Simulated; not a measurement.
# How long does r²SCAN take for Rb2PbO2?

The system is a crystal of composition Rb2PbO2. A run at the r²SCAN level (5 atoms, 12×12×4 k mesh) needed 34 s, on 1 thread of an Arm Neoverse V2.

Cell: 5 atoms, space group P-3m1, edges of 3.877, 3.877 and 11.602 Å, angles of 90°, 90° and 120°, 30.21 Å³ per atom. Single points with forces and stress, computed with an electronic-structure code. Settings: a 12×12×4 k mesh; no spin polarisation. Hardware for each run: 1 thread of an Arm Neoverse V2.

| Method | Basis | Gap (eV) | Pressure (GPa) | Largest force (eV/Å) | Wall time | Notes |
| --- | --- | --- | --- | --- | --- | --- |
| PBE | PAW, 420 eV | none | 0.0 | 0.002 | 77 s | also bands on a path, DOS, Bader charges, populations and fields on a grid |
| r²SCAN | PAW, 500 eV | none | −1.2 | 0.135 | 34 s |  |

No ratio is drawn from the two times, since the runs differ in settings.

The r²SCAN run was launched with `dft run input.yaml --threads 1 --pin off --max-ram 2560MiB --backend cpu --events-out ev --progress --plain --runs-dir out`.

Each time is the wall time of a single run on a host shared with other jobs, which makes it rough. The program was a development build of December 2026, and later builds may differ in speed. The results hold for the settings shown, and need not be converged.
